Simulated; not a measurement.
# The cost of calculations on Li3YIr3Pd

The system is a crystal of composition Li3YIr3Pd. A run at the r²SCAN level (8 atoms, 6×6×6 k mesh) took 17 s, on 1 thread of an Intel Xeon 6975P-C (Granite Rapids). Every run below took under a minute.

Cell: 8 atoms, space group R-3m, edges of 5.474 Å, angles of 62.1°, 15.19 Å³ per atom. Single points with forces and stress, computed with an electronic-structure code. Settings: a 6×6×6 k mesh; no spin polarisation. Each run used 1 thread of an Intel Xeon 6975P-C (Granite Rapids).

| Method | Basis | Gap (eV) | Pressure (GPa) | Wall time |
| --- | --- | --- | --- | --- |
| PBE | PAW, 420 eV | none | 0.0 | 5.1 s |
| r²SCAN | PAW, 500 eV | none | −2.7 | 17 s |

No cost ratio is given, since the runs differ in settings.

The r²SCAN run was launched with `dft run input.yaml --threads 1 --pin off --max-ram 2560MiB --backend cpu --events-out ev --progress --plain --runs-dir out`.

Each time is the wall time of a single run on a host shared with other jobs, which makes it rough. The times of the program are those of a development build of December 2026. Results belong to these settings; their convergence is not shown here.
